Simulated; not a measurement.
# Hf2B: results and run times by method

The system is a crystal of composition Hf2B. A run at the r²SCAN level (6 atoms, 12×12×4 k mesh) took 59 s, on 1 thread of an Intel Xeon Platinum 8259CL (Cascade Lake). Every run below took under five minutes.

Cell: 6 atoms, space group P-3m1, edges of 3.170, 3.170 and 11.333 Å, angles of 90°, 90° and 120°, 16.44 Å³ per atom. Single points with forces and stress, run with an electronic-structure code. Settings: a 12×12×4 k mesh; no spin polarisation. Hardware for each run: 1 thread of an Intel Xeon Platinum 8259CL (Cascade Lake).
- PBE (plane waves to 420 eV with PAW; also bands on a path, DOS, Bader charges, populations and fields on a grid): 2.4 min; no gap, pressure 0.0 GPa, largest force 0.005 eV/Å
- r²SCAN (plane waves to 500 eV with PAW): 59 s; no gap, pressure −1.1 GPa, largest force 0.039 eV/Å

No ratio is drawn from the two times, since the runs differ in settings.

The r²SCAN run was launched with `dft run input.yaml --threads 1 --pin off --max-ram 2560MiB --backend cpu --events-out ev --progress --plain --runs-dir out`.

Times are wall-clock times, each measured once on a shared host, where other jobs can slow it. The times of the program are those of a development build of December 2026. Results belong to these settings; their convergence is not shown here.
